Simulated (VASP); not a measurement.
# Timings for Os2Pt: RPBE and r²SCAN

The system is a crystal of composition Os2Pt. A relaxation of cell and atoms at the r²SCAN level (6 atoms, 5×5×5 k mesh) finished in 21 min in VASP, with 1 MPI rank on an Intel Xeon.

Starting cell: 6 atoms, space group Fd-3m, edges of 4.806 Å, angles of 60°, 13.08 Å³ per atom. Relaxations of cell and atoms, run with VASP 6.6.1. Settings: a 5×5×5 k mesh; no spin polarisation. Each run used 1 MPI rank on an Intel Xeon.
- RPBE (plane waves to 600 eV with PAW (Os, Pt)): 9.6 min; relaxed volume 16.08 Å³/atom, no gap
- r²SCAN (plane waves to 660 eV with PAW (Os, Pt)): 21 min; relaxed volume 15.61 Å³/atom, no gap

No cost ratio is given, since the runs differ in settings. The time of r²SCAN includes a first relaxation with PBE, which took 5.8 min.

Each step of the r²SCAN run was launched with `mpirun -np 1 vasp_std > vasp.out`.

Each time is the wall time of a single run on a shared host, where other jobs can slow it. The results hold for the settings shown, and need not be converged.
